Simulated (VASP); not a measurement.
# The cost of calculations on SnClF

The system is SnClF in a periodic box. A run at the HSE06-D3(BJ) level (3 atoms, 1×1×1 k mesh) needed 7.5 min in VASP, with 1 MPI rank on an Intel Xeon Platinum 8559C (Emerald Rapids). Every run below took under ten minutes.

Cell: 3 atoms, edges of 12.000, 12.000 and 11.000 Å, angles of 90°. Single points with forces and stress, computed with VASP 6.6.1. Settings: plane waves to 520 eV with PAW (Cl, F, Sn_d); a 1×1×1 k mesh; no spin polarisation. Each run used 1 MPI rank on an Intel Xeon Platinum 8559C (Emerald Rapids).
- PBE (also fields on a grid): 2.0 min; gap 3.53 eV, largest force 0.833 eV/Å
- HSE06-D3(BJ) (PRECFOCK = Fast): 7.5 min; gap 4.59 eV, largest force 0.238 eV/Å

No cost ratio is given, since the runs differ in settings. From PBE to HSE06-D3(BJ) the gap goes from 3.53 to 4.59 eV. The time of HSE06-D3(BJ) includes a first step with PBE, which took 1.7 min.

Each step of the HSE06-D3(BJ) run was launched with `mpirun -np 1 vasp_gam > vasp.out`.

Each time is the wall time of a single run on a shared host, where other jobs can slow it. Gaps lie between the cell's highest filled and lowest empty level on the k mesh. Results belong to these settings; their convergence is not shown here.
